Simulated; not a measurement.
# The cost of calculations on CH2NaO2

CH2NaO2 has 6 atoms, and is taken here as neutral and with spin multiplicity 2. A run at the r²SCAN-D4/def2-SVP level (67 basis functions) took 5.1 s, on 1 thread of an AMD EPYC 7R43 (Zen 3).

Neighbour distances include: Na–O 2.11 to 2.33 Å, Na–C 2.54 Å, C–O 1.20 to 1.36 Å, Na–H 1.64 Å. Single points, run with an electronic-structure code. Settings: unrestricted. Each one ran with 1 thread of an AMD EPYC 7R43 (Zen 3).
- r²SCAN-D4 (def2-SVP, 67 functions; no search from other starts): 5.1 s; energy −351.62680 hartree
- HF (STO-3G, 26 functions): 0.43 s; energy −345.93552 hartree

No cost ratio is given, since the runs differ in settings.

The r²SCAN-D4/def2-SVP run was launched with `dft run input.yaml --threads 1 --pin off --max-ram 2610MiB --events-out events.jsonl --progress --plain --runs-dir runs`.

Each time is the wall time of a single run on a host shared with other jobs, which makes it rough. The times of the program are those of a development build of December 2026. Unless noted, its times include a search for a lower state from other starts. The results hold for the settings shown, and need not be converged.
